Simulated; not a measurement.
# Timings for Si30As2: PBE, HSE06 and more

The system is a supercell of composition Si30As2 with a charge of +1 per cell. A run at the HSE06 level (32 atoms, 1×1×1 shifted k mesh) took 63 s, on 8 threads of an Arm Neoverse V2, building on an earlier run. Every run below took under five minutes.

Cell: 32 atoms, edges of 9.474 Å, angles of 109.5°, 20.46 Å³ per atom. Single points with forces, run with an electronic-structure code. Settings: a 1×1×1 shifted k mesh; spin-polarised; total moment held. Hardware for each run: 8 threads of an Arm Neoverse V2.

| Method | Basis | Gap (eV) | Largest force (eV/Å) | Net moment (μB) | Wall time | Notes |
| --- | --- | --- | --- | --- | --- | --- |
| PBE | PAW (an earlier set), 550 eV | 0.23 | 0.006 | 1.00 | 7.6 s |  |
| r²SCAN | PAW (an earlier set), 500 eV | 0.44 | 0.201 | 1.00 | 14 s |  |
| HSE06 | PAW (an earlier set), 420 eV | – | 0.167 | – | 63 s | started from an earlier run; also populations, field gradients and analysis of states |

No ratio to PBE is drawn for r²SCAN or HSE06, since the runs differ in settings. At one k point in this cell, the results of HSE06 may be off.

The HSE06 run was launched with `dft run input.yaml --threads 8 --pin off --max-ram 19783MiB --backend cpu --events-out ev --progress --plain --runs-dir out`.

Each time is the wall time of a single run on a shared host, where other jobs can slow it. The program was a development build of December 2026, and later builds may differ in speed. With spin, its times can include a search for a lower state. Gaps lie between the cell's highest filled and lowest empty level on the k mesh. The 1×1×1 mesh is coarse, and a denser one would cost more. Results belong to these settings; their convergence is not shown here.
